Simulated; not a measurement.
# The cost of calculations on SiCl3F

SiCl3F has 5 atoms, and is taken here with a charge of +1 and with spin multiplicity 2. A run at the PBE0-D4/def2-TZVP level (179 basis functions) finished in 6.5 s, on 4 threads of an Arm Neoverse V2, building on an earlier run.

Neighbour distances: Si–Cl 2.04 Å, Si–F 1.62 Å. Single points, computed with an electronic-structure code. Settings: def2-TZVP (179 functions); unrestricted; no search from other starts; started from an earlier run. Each one ran with 4 threads of an Arm Neoverse V2.

| Method | Energy (hartree) | Wall time |
| --- | --- | --- |
| PBE-D4 | −1769.05375 | 3.1 s |
| r²SCAN-D4 | −1769.69019 | 7.5 s |
| PBE0-D4 | −1769.16773 | 6.5 s |

No ratio to PBE-D4 is drawn for r²SCAN-D4 or PBE0-D4, because of a start from an earlier run.

Another geometry was used too. Neighbour distances: Si–Cl 2.01 Å, Si–F 1.57 Å. Single points, run with an electronic-structure code. Settings: STO-3G (41 functions); unrestricted. Hardware for each run: 1 thread of an Arm Neoverse V2.

| Method | Energy (hartree) | Correlation energy (hartree) | Wall time | Notes |
| --- | --- | --- | --- | --- |
| MP2 | −1747.22505 | −0.07021 | 8.1 s | 21 frozen orbitals |
| CCSD(T) | −1747.25066 | −0.09582 | 8.4 s | 21 frozen orbitals |

No ratio is drawn from the two times, because of searches for a lower state. MP2 gives 73 % of the correlation energy of CCSD(T). The T1 diagnostic reaches 0.051, so coupled cluster is less dependable here than usual.

The PBE0-D4/def2-TZVP run was launched with `dft run in.yaml --threads 4 --pin off --events-out ev --progress --plain --max-ram 3916MiB`.

Times are wall-clock times, each measured once on a host shared with other jobs, which makes it rough. The program was a development build of December 2026, and later builds may differ in speed. Unless noted, its times include a search for a lower state from other starts. Results belong to these settings; their convergence is not shown here.
